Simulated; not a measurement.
Timings for HgZnO2: PBE, HSE06 and more

The system is a crystal of composition HgZnO2. A run at the HSE06 level (4 atoms, 6×6×6 k mesh) needed 6.4 min, on 2 threads of an Arm Neoverse N1.

Cell: 4 atoms, space group R3m, edges of 6.234 Å, angles of 31°, 14.23 Å³ per atom. Single points with forces, stress and bands on a path, run with an electronic-structure code. Settings: no spin polarisation. Hardware for each run: 2 threads of an Arm Neoverse N1.

Method  Basis        k mesh    Gap (eV)  Pressure (GPa)  Largest force (eV/Å)  Wall time  Notes
PBE     PAW, 420 eV  10×10×10  none      4.9             0.092                 21 s
r²SCAN  PAW, 500 eV  10×10×10  none      0.0             0.002                 72 s       also fields on a grid
HSE06   PAW, 420 eV  6×6×6     0.43      0.3             0.430                 6.4 min    also fields on a grid

No ratio to PBE is drawn for r²SCAN or HSE06, since the runs differ in settings.

Starting cell: 4 atoms, space group R3m, edges of 6.279 Å, angles of 31.4°, 14.92 Å³ per atom. Relaxation of cell and atoms, computed with an electronic-structure code. Settings: plane waves to 500 eV with PAW; an 8×8×8 k mesh; no spin polarisation. r²SCAN took 2.1 min on 2 threads of an Arm Neoverse N1. Result: relaxed volume 14.23 Å³/atom, no gap.

The HSE06 run was launched with:
    dft run input.yaml --threads 2 --pin off --max-ram 2211MiB --backend cpu --events-out ev --progress --plain --runs-dir out

Each time is the wall time of a single run on a shared host, where other jobs can slow it. The program was a development build of December 2026, and later builds may differ in speed. Gaps are read on the k mesh, which can miss the band edges. The results hold for the settings shown, and need not be converged.
